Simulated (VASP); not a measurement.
# The cost of calculations on Ba2CoO2Br

The system is a crystal of composition Ba2CoO2Br. A run at the r²SCAN level (6 atoms, 9×9×9 k mesh) took 27 min in VASP, with 1 MPI rank on an Intel Xeon.

Cell: 6 atoms, space group R-3m, edges of 4.203, 4.203 and 9.928 Å, angles of 77.8°, 102.2° and 120°, 24.55 Å³ per atom. Single points with forces and stress, computed with VASP 6.6.1. Settings: no spin polarisation. Each one ran with 1 MPI rank on an Intel Xeon.

| Method | Basis | k mesh | Gap (eV) | Pressure (GPa) | Largest force (eV/Å) | Wall time |
| --- | --- | --- | --- | --- | --- | --- |
| PBE | PAW (Ba_sv, Br, Co, O), 600 eV | 5×5×5 | none | 3.9 | 0.475 | 6.0 min |
| r²SCAN | PAW (Ba_sv, Br, Co, O), 660 eV | 9×9×9 | none | 3.2 | 0.534 | 27 min |

No ratio is drawn from the two times, since the runs differ in settings. The time of r²SCAN includes a first step with PBE, which took 9.1 min.

Each step of the r²SCAN run was launched with `mpirun -np 1 vasp_std > vasp.out`.

Each time is the wall time of a single run on a shared host, where other jobs can slow it. Results belong to these settings; their convergence is not shown here.
